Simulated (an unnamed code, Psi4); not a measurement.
# GeNH5 at 6 levels of theory: results, times and hardware

GeNH5 (SMILES [NH2][GeH3]) has 7 atoms, and is taken here as neutral and with spin multiplicity 3, which need not be its ground state. A run at the CCSD/aug-cc-pVDZ level (104 basis functions) took 3.7 min in Psi4, on 1 thread of an AMD EPYC 7R43 (Zen 3).

Neighbour distances: Ge–N 1.84 Å, Ge–H 1.54 to 1.55 Å, N–H 1.01 Å. Single points, run with Psi4 1.11. Settings: aug-cc-pVDZ (104 functions); unrestricted.
- ωB97X: 51 s on 1 thread of an Intel Xeon 6975P-C (Granite Rapids); energy −2134.54642 hartree, dipole 2.01 D
- B2PLYP (10 frozen orbitals; density fitting for correlation): 47 s on 1 thread of an Intel Xeon 6975P-C (Granite Rapids); energy −2134.06009 hartree
- CCSD (10 frozen orbitals): 3.7 min on 1 thread of an AMD EPYC 7R43 (Zen 3); energy −2132.85310 hartree, correlation energy −0.32989 hartree

No ratio to ωB97X is drawn for B2PLYP or CCSD, since the runs differ in hardware or settings.

Another geometry was used too. Neighbour distances: Ge–N 1.85 Å, Ge–H 1.53 to 1.55 Å, N–H 1.01 Å. Single points, run with the unnamed code. Settings: def2-TZVP (109 functions); unrestricted; no search from other starts. Each run used 2 threads of an Intel Xeon at 2.5 GHz.
- PBE-D4 (started from an earlier run): energy −2134.18767 hartree
- r²SCAN-D4 (started from an earlier run): energy −2134.53368 hartree
- PBE0-D4: energy −2134.24347 hartree

No ratio to PBE-D4 is drawn for r²SCAN-D4 or PBE0-D4, because of different settings or a start from an earlier run.

The CCSD/aug-cc-pVDZ run was launched with `psi4 geh5n.in geh5n.out -n 1`.

Times are wall-clock times, each measured once on a host shared with other jobs, which makes it rough. The results hold for the settings shown, and need not be converged.
